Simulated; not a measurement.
# VRh2Si2 at 2 levels of theory: results, times and hardware

The system is a crystal of composition VRh2Si2. A relaxation of cell and atoms at the r²SCAN level (5 atoms, 12×12×12 k mesh) needed 4.6 min, on 1 thread of an Intel Xeon 6975P-C (Granite Rapids).

Starting cell: 5 atoms, space group I4/mmm, edges of 5.585 Å, angles of 138.9°, 138.9° and 59.6°, 14.92 Å³ per atom. Relaxation of cell and atoms, computed with an electronic-structure code. Further output: populations. Settings: plane waves to 500 eV with PAW; a 12×12×12 k mesh; spin-polarised. r²SCAN took 4.6 min on 1 thread of an Intel Xeon 6975P-C (Granite Rapids). Result: relaxed volume 14.94 Å³/atom, no gap, net moment 2.58 μB.

Starting cell: 5 atoms, space group I4/mmm, edges of 5.565 Å, angles of 139.4°, 139.4° and 58.8°, 14.48 Å³ per atom. Relaxation of cell and atoms, computed with an electronic-structure code. Further output: populations and fields on a grid. Settings: plane waves to 420 eV with PAW; a 14×14×14 k mesh; spin-polarised. PBEsol took 5.3 min on 1 thread of an Arm Neoverse V2. Result: relaxed volume 14.47 Å³/atom, no gap, net moment 1.82 μB.

The r²SCAN run was launched with `dft run input.yaml --threads 1 --pin off --max-ram 2560MiB --backend cpu --events-out ev --progress --plain --runs-dir out`.

Times are wall-clock times, each measured once on a host shared with other jobs, which makes it rough. The times of the program are those of a development build of December 2026. With spin, its times can include a search for a lower state. Some runs may not have reached the lowest state. Results belong to these settings; their convergence is not shown here.
